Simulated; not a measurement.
# Timings for CH8FNSi: PBE, CCSD(T) and more

CH8FNSi has 12 atoms, and is taken here as neutral and with spin multiplicity 1. A run at the CCSD(T)/def2-TZVPP level (247 basis functions) needed 99 s, on 4 threads of an Arm Neoverse V2.

Neighbour distances include: Si–F 1.62 Å, C–N 1.45 Å, Si–H 1.49 to 1.50 Å, N–H 1.01 Å. No bond of normal length joins SiH3F and CH5N, which come within 2.40 Å. The geometry need not be a minimum. Single points, computed with an electronic-structure code. Each one ran with 4 threads of an Arm Neoverse V2.

| Method | Basis | Energy (hartree) | Correlation energy (hartree) | HOMO–LUMO gap (eV) | Wall time | Notes |
| --- | --- | --- | --- | --- | --- | --- |
| BLYP-D4 | def2-TZVPP (247 functions) | −487.09439 | – | – | 1.5 s |  |
| PBE-D4 | def2-TZVPP (247 functions) | −486.76733 | – | – | 1.4 s |  |
| B97M-V | def2-TZVPP (247 functions) | −487.02373 | – | – | 6.0 s |  |
| r²SCAN-D4 | def2-TZVPP (247 functions) | −487.01780 | – | – | 3.1 s |  |
| HF | STO-3G (32 functions) | −479.41200 | – | – | 0.10 s |  |
| B3LYP-D4 | def2-TZVPP (247 functions) | −487.18830 | – | – | 1.9 s |  |
| PBE0-D4 | def2-TZVPP (247 functions) | −486.81183 | – | 8.00 | 1.9 s |  |
| ωB97M-V | def2-TZVPP (247 functions) | −487.03662 | – | – | 6.5 s |  |
| B2PLYP | def2-TZVPP (247 functions) | −486.88392 | – | – | 3.8 s | 8 frozen orbitals |
| MP2 | def2-QZVPP (481 functions) | −486.36408 | −0.85990 | – | 16 s | 8 frozen orbitals |
| RPA@PBE | def2-TZVPP (247 functions) | −486.76352 | −1.33056 | – | 3.8 s | 8 frozen orbitals |
| CCSD(T) | def2-TZVPP (247 functions) | −486.35409 | −0.86892 | – | 99 s | 8 frozen orbitals |

On like hardware and at like settings, B2PLYP/def2-TZVPP took about 2.6 times as long as PBE-D4/def2-TZVPP, RPA@PBE/def2-TZVPP about 2.6 times and CCSD(T)/def2-TZVPP about 68 times. No ratio to PBE-D4/def2-TZVPP is drawn for MP2/def2-QZVPP, since the runs differ in settings.

The CCSD(T)/def2-TZVPP run was launched with `dft run in.yaml --threads 4 --pin off --events-out ev --progress --plain --max-ram 9574MiB`.

Each time is the wall time of a single run on a host shared with other jobs, which makes it rough. The program was a development build of December 2026, and later builds may differ in speed. Unless noted, its times include a search for a lower state from other starts. Results belong to these settings; their convergence is not shown here.
